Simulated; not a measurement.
# How long does r²SCAN take for CH4AlBNa?

CH4AlBNa has 8 atoms, and is taken here as neutral and with spin multiplicity 2. A run at the r²SCAN-D4/def2-SVP level (81 basis functions) took 6.9 s, on 1 thread of an Arm Neoverse V1. Every run below took under ten seconds.

Neighbour distances include: Na–Al 2.81 Å, Al–B 2.04 Å, Na–C 2.80 Å, B–C 1.45 Å. Single points, run with an electronic-structure code. Settings: unrestricted. Hardware for each run: 1 thread of an Arm Neoverse V1.
- r²SCAN-D4 (def2-SVP, 81 functions; no search from other starts): 6.9 s; energy −469.71260 hartree
- HF (STO-3G, 32 functions): 0.47 s; energy −462.79069 hartree

No cost ratio is given, since the runs differ in settings.

The r²SCAN-D4/def2-SVP run was launched with `dft run input.yaml --threads 1 --pin off --max-ram 2610MiB --events-out events.jsonl --progress --plain --runs-dir runs`.

Each time is the wall time of a single run on a host shared with other jobs, which makes it rough. The times of the program are those of a development build of December 2026. Unless noted, its times include a search for a lower state from other starts. Results belong to these settings; their convergence is not shown here.
